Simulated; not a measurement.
Timings for NHSe: PBE, CCSD(T) and more

NHSe has 3 atoms, and is taken here as neutral and with spin multiplicity 3, which need not be its ground state. A run at the CCSD(T)/def2-QZVPP level (176 basis functions) took 98 s, on 1 thread of an Arm Neoverse V1. Every run below took under five minutes.

Neighbour distances: N–Se 1.71 Å, N–H 1.03 Å. Single points, computed with an electronic-structure code. Settings: def2-QZVPP (176 functions). Each one ran with 1 thread of an Arm Neoverse V1.

Method   Energy (hartree)  Correlation energy (hartree)  Wall time  Notes
BLYP     −2456.94552       –                             4.6 s      unrestricted
PBE      −2456.49298       –                             4.6 s      unrestricted
B97M-V   −2456.45605       –                             20 s       unrestricted
r²SCAN   −2456.86959       –                             10 s       unrestricted
HF       −2454.89026       –                             13 s       unrestricted
B3LYP    −2456.94662       –                             7.0 s      unrestricted
PBE0     −2456.56023       –                             7.5 s      unrestricted
ωB97M-V  −2456.74902       –                             20 s       unrestricted
B2PLYP   −2456.45758       –                             17 s       15 frozen orbitals; unrestricted
CCSD(T)  −2455.27543       −0.39817                      98 s       15 frozen orbitals; restricted open-shell

No ratio to PBE is drawn for the higher levels, because of different settings or searches for a lower state. The T1 diagnostic reaches 0.058, so coupled cluster is less dependable here than usual.

The CCSD(T) run was launched with:
    dft run in.yaml --threads 1 --pin off --events-out ev --progress --plain --max-ram 2393MiB

Times are wall-clock times, each measured once on a shared host, where other jobs can slow it. The program was a development build of December 2026, and later builds may differ in speed. Unless noted, its times include a search for a lower state from other starts. Results belong to these settings; their convergence is not shown here.
